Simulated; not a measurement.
# Timings for C9H22OSn: PBE, PBE0 and more

C9H22OSn has 33 atoms, and is taken here with a charge of +1 and with spin multiplicity 2. A run at the PBE0-D4/def2-SVP level (276 basis functions) took 9.0 s, on 4 threads of an AMD EPYC 9R45 (Zen 5). Every run below took under a minute.

Neighbour distances include: Sn–O 2.02 Å, Sn–C 2.16 to 2.18 Å, C–O 1.41 Å, C–C 1.52 to 1.53 Å. Single points, computed with an electronic-structure code. Settings: def2-SVP (276 functions); unrestricted; no search from other starts; core potential. Hardware for each run: 4 threads of an AMD EPYC 9R45 (Zen 5).
- PBE-D4 (started from an earlier run): 4.1 s; energy −644.55148 hartree
- B97M-V (started from an earlier run): 16 s; energy −645.08200 hartree
- PBE0-D4: 9.0 s; energy −644.62196 hartree

No ratio to PBE-D4 is drawn for B97M-V or PBE0-D4, because of different settings or a start from an earlier run.

The PBE0-D4 run was launched with `dft run in.yaml --threads 4 --pin off --events-out ev --progress --plain --max-ram 6963MiB`.

Each time is the wall time of a single run on a host shared with other jobs, which makes it rough. The times of the program are those of a development build of December 2026. The results hold for the settings shown, and need not be converged.
